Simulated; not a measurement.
# Timings for Ge10H16: PBE, RPA@PBE and more

Ge10H16 has 26 atoms, and is taken here as neutral and with spin multiplicity 1. A run at the RPA@PBE/def2-SVP level (400 basis functions) took 23 s, on one NVIDIA H100 GPU and 2 threads of an AMD EPYC 7R13 (Zen 3), building on an earlier run.

Neighbour distances: Ge–Ge 2.45 Å, Ge–H 1.56 Å. Single points, run with an electronic-structure code. Settings: no search from other starts. Hardware for each run: one NVIDIA H100 GPU and 2 threads of an AMD EPYC 7R13 (Zen 3).

| Method | Basis | Energy (hartree) | Correlation energy (hartree) | HOMO–LUMO gap (eV) | Wall time | Notes |
| --- | --- | --- | --- | --- | --- | --- |
| PBE-D4 | def2-SVP (400 functions) | −20774.09559 | – | 5.12 | 13 s | started from an earlier run |
| r²SCAN-D4 | def2-TZVP (576 functions) | −20779.78204 | – | 5.42 | 15 s | density fitting; started from an earlier run |
| PBE0-D4 | def2-SVP (400 functions) | −20774.66533 | – | 6.84 | 12 s | started from an earlier run |
| ωB97M-V | cc-pVTZ (654 functions) | −20779.02929 | – | – | 27 s | density fitting |
| B2PLYP | def2-TZVP (576 functions) | −20776.12263 | – | – | 20 s | 90 frozen orbitals; density fitting; started from an earlier run |
| MP2 | def2-SVP (400 functions) | −20762.81883 | −2.31559 | – | 15 s | 90 frozen orbitals; started from an earlier run |
| RPA@PBE | def2-SVP (400 functions) | −20763.76681 | −3.47436 | – | 23 s | 90 frozen orbitals; started from an earlier run |

No ratio to PBE-D4/def2-SVP is drawn for the higher levels, because of different settings or a start from an earlier run.

The RPA@PBE/def2-SVP run was launched with `dft run in.yaml --threads 2 --pin off --events-out ev --progress --plain --max-ram 32768MiB --backend cuda --devices 0, --max-vram 18GiB`.

Times are wall-clock times, each measured once on a host shared with other jobs, which makes it rough. Other jobs may have used the GPU too. The program was a development build of December 2026, and later builds may differ in speed. The results hold for the settings shown, and need not be converged.
